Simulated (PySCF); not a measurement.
# What B97-2 and PBE0 cost for C8H7PS

C8H7PS (SMILES C#Cc1pcc(C2CC2)s1) has 17 atoms, and is taken here as neutral and with spin multiplicity 1. An NMR calculation at the PBE0/pcSseg-1 level (219 basis functions) took 34 s in PySCF, on 1 thread of an Arm Neoverse V2. Every run below took under a minute.

Neighbour distances: C–S 1.72 to 1.73 Å, C–P 1.73 to 1.76 Å, C–C 1.22 to 1.51 Å, C–H 1.07 to 1.09 Å. NMR calculations, computed with PySCF 2.14.0 (with in-house routines). Settings: pcSseg-1 (219 functions); density fitting. Each one ran with 1 thread of an Arm Neoverse V2.

| Method | Mean C shielding (ppm) | Mean H shielding (ppm) | HOMO–LUMO gap (eV) | Wall time | Notes |
| --- | --- | --- | --- | --- | --- |
| B97-2 | 98.4 | 28.90 | 4.25 | 34 s |  |
| PBE0 | 96.9 | 28.67 | 4.49 | 34 s | continuum solvent, cyclohexane |

No ratio is drawn from the two times, since the runs differ in settings.

Times are wall-clock times, each measured once on a host shared with other jobs, which makes it rough. The results hold for the settings shown, and need not be converged.
